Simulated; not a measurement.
COP at 11 levels of theory: results, times and hardware

COP has 3 atoms, and is taken here with a charge of +1 and with spin multiplicity 1. A run at the CCSD(T)/def2-QZVPP level (184 basis functions) needed 24 s, on 1 thread of an Arm Neoverse V2. Every run below took under a minute.

Neighbour distances: C–P 1.66 Å, C–O 1.16 Å. Single points, computed with an electronic-structure code.

Method   Basis                       Energy (hartree)  Correlation energy (hartree)  Wall time  Hardware                   Notes
BLYP     def2-QZVPP (184 functions)  −454.35182        –                             20 s       1 thread, Arm Neoverse V2  unrestricted
PBE      def2-QZVPP (184 functions)  −454.07536        –                             18 s       1 thread, Arm Neoverse V2  unrestricted
B97M-V   def2-QZVPP (184 functions)  −454.23543        –                             54 s       1 thread, Arm Neoverse V2  unrestricted
r²SCAN   def2-QZVPP (184 functions)  −454.26686        –                             30 s       1 thread, Arm Neoverse V2  unrestricted
HF       def2-QZVPP (184 functions)  −453.17884        –                             16 s       1 thread, Arm Neoverse V2  unrestricted
B3LYP    def2-QZVPP (184 functions)  −454.36578        –                             20 s       1 thread, Arm Neoverse V2  unrestricted
PBE0     def2-QZVPP (184 functions)  −454.08937        –                             16 s       1 thread, Arm Neoverse V2  unrestricted
ωB97M-V  def2-QZVPP (184 functions)  −454.29518        –                             31 s       1 thread, Arm Neoverse V2  unrestricted
B2PLYP   def2-QZVPP (184 functions)  −454.15932        –                             25 s       1 thread, Arm Neoverse V2  7 frozen orbitals; unrestricted
RPA@PBE  cc-pVDZ (46 functions)      −453.67750        −0.59404                      7.5 s      1 thread, Arm Neoverse V1  7 frozen orbitals; unrestricted
CCSD(T)  def2-QZVPP (184 functions)  −453.68229        −0.55108                      24 s       1 thread, Arm Neoverse V2  7 frozen orbitals

No ratio to PBE/def2-QZVPP is drawn for the higher levels, because of different hardware or settings or searches for a lower state. ⟨S²⟩ of the unrestricted determinant reaches 1.07, against 0.00 for a pure spin state.

The CCSD(T)/def2-QZVPP run was launched with:
    dft run in.yaml --threads 1 --pin off --events-out ev --progress --plain --max-ram 2393MiB

Times are wall-clock times, each measured once on a host shared with other jobs, which makes it rough. The program was a development build of December 2026, and later builds may differ in speed. Unless noted, its times include a search for a lower state from other starts. Results belong to these settings; their convergence is not shown here.
